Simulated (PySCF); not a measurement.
# Timings for C3H10BF2P: KT2 and PBE0

C3H10BF2P (SMILES C[B-](C)(C)[PH+](F)F) has 17 atoms, and is taken here as neutral and with spin multiplicity 1. A TDDFT calculation at the PBE0/def2-SVPD level (230 basis functions) took 42 s in PySCF, on 1 thread of an Arm Neoverse V1.

Neighbour distances include: P–F 1.59 Å, B–P 2.05 Å, B–C 1.61 to 1.62 Å, P–H 1.41 Å. TDDFT calculations with polarisability, run with PySCF 2.14.0 (with in-house routines). Settings: def2-SVPD (230 functions); density fitting. Hardware for each run: 1 thread of an Arm Neoverse V1.

| Method | Lowest singlet excitation (eV) | HOMO–LUMO gap (eV) | Wall time | Notes |
| --- | --- | --- | --- | --- |
| KT2 | 4.73 | 4.62 | 44 s | 3 singlets and 2 triplets |
| PBE0 | 5.71 | 6.93 | 42 s | 6 singlets and 2 triplets; also fields on a grid |

No cost ratio is given, since the runs differ in settings.

Times are wall-clock times, each measured once on a shared host, where other jobs can slow it. Results belong to these settings; their convergence is not shown here.
